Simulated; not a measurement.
# Timings for C4H4ClNO: r²SCAN, CCSD(T) and more

C4H4ClNO (SMILES Oc1c[nH]c(Cl)c1) has 11 atoms, and is taken here as neutral and with spin multiplicity 1. A run at the CCSD(T)/def2-SVP level (122 basis functions) finished in 20 s, on 2 threads of an Intel Xeon at 2.7 GHz.

Neighbour distances include: C–Cl 1.73 Å, C–O 1.36 Å, C–N 1.36 to 1.39 Å, C–C 1.38 to 1.43 Å. Single points, run with an electronic-structure code. Each one ran with 2 threads of an Intel Xeon at 2.7 GHz.

| Method | Basis | Energy (hartree) | Correlation energy (hartree) | Wall time | Notes |
| --- | --- | --- | --- | --- | --- |
| MP2 | def2-TZVPP (284 functions) | −743.96270 | −1.26307 | 11 s | 11 frozen orbitals |
| CCSD(T) | def2-SVP (122 functions) | −743.29581 | −1.07927 | 20 s | 11 frozen orbitals |

No ratio is drawn from the two times, since the runs differ in settings.

Another geometry was used too. Neighbour distances include: C–Cl 1.71 Å, C–O 1.36 Å, C–N 1.35 to 1.37 Å, C–C 1.37 to 1.41 Å. Single point, computed with an electronic-structure code. Settings: def2-SVP (122 functions); no search from other starts. r²SCAN-D4 took 1.8 s on 2 threads of an Intel Xeon at 2.7 GHz. Result: energy −744.44802 hartree.

The CCSD(T)/def2-SVP run was launched with `dft run input.yaml --threads 2 --pin off --max-ram 4350MiB --events-out events.jsonl --progress --plain --runs-dir runs`.

Each time is the wall time of a single run on a shared host, where other jobs can slow it. The program was a development build of December 2026, and later builds may differ in speed. Unless noted, its times include a search for a lower state from other starts. Results belong to these settings; their convergence is not shown here.
